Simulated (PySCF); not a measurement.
# C8H5FOS at 2 levels of theory: results, times and hardware

C8H5FOS (SMILES Oc1ccc2sc(F)cc2c1) has 16 atoms, and is taken here as neutral and with spin multiplicity 1. A run at the PBE0/def2-SVP level (183 basis functions) took 23 s in PySCF, on 1 thread of an Arm Neoverse N1. Every run below took under a minute.

Neighbour distances include: C–S 1.74 to 1.75 Å, C–F 1.33 Å, C–O 1.36 Å, C–C 1.35 to 1.43 Å. Single point, run with PySCF 2.14.0 (with in-house routines). Settings: def2-SVP (183 functions); density fitting; continuum solvent, dimethylsulfoxide. PBE0 took 23 s on 1 thread of an Arm Neoverse N1. Result: energy −879.97395 hartree, HOMO–LUMO gap 5.55 eV, dipole 3.18 D.

The geometry is the same as above. NMR calculation, computed with PySCF 2.14.0 (with in-house routines). Settings: pcSseg-1 (219 functions); density fitting; continuum solvent, dimethylsulfoxide. KT2 took 46 s on 1 thread of an Arm Neoverse N1. Result: mean C shielding 60.2 ppm, mean H shielding 24.80 ppm, HOMO–LUMO gap 3.79 eV.

Times are wall-clock times, each measured once on a host shared with other jobs, which makes it rough. The results hold for the settings shown, and need not be converged.
